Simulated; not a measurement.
Zn2O2: results and run times by method

Zn2O2 has 4 atoms, and is taken here as neutral and with spin multiplicity 3, which need not be its ground state. A run at the PBE0-D4/def2-SVPD level (114 basis functions) took 7.0 s, on 4 threads of an Arm Neoverse N1. Every run below took under five minutes.

Neighbour distances: Zn–Zn 2.72 Å, Zn–O 1.89 Å. Single points, run with an electronic-structure code. Settings: unrestricted. Hardware for each run: 4 threads of an Arm Neoverse N1.

Method     Basis                      Energy (hartree)  Wall time  Notes
LDA        def2-TZVPPD                −3702.38533       24 s
PBE-D4     def2-TZVPPD                −3708.54698       37 s
r²SCAN-D4  def2-TZVPPD                −3709.12821       53 s
B3LYP-D4   def2-TZVPPD                −3709.31941       25 s
PBE0-D4    def2-SVPD (114 functions)  −3707.89402       7.0 s
ωB97M-V    def2-TZVPPD                −3708.96439       1.9 min
B2PLYP     def2-TZVPPD                −3708.56470       52 s       20 frozen orbitals

No ratio to PBE-D4/def2-TZVPPD is drawn for the higher levels, because of different settings or searches for a lower state.

The PBE0-D4/def2-SVPD run was launched with:
    dft run input.yaml --threads 4 --pin off --max-ram 10240MiB --backend cpu --events-out ev --progress --plain --runs-dir out

Times are wall-clock times, each measured once on a host shared with other jobs, which makes it rough. The times of the program are those of a development build of December 2026. Unless noted, its times include a search for a lower state from other starts. Results belong to these settings; their convergence is not shown here.
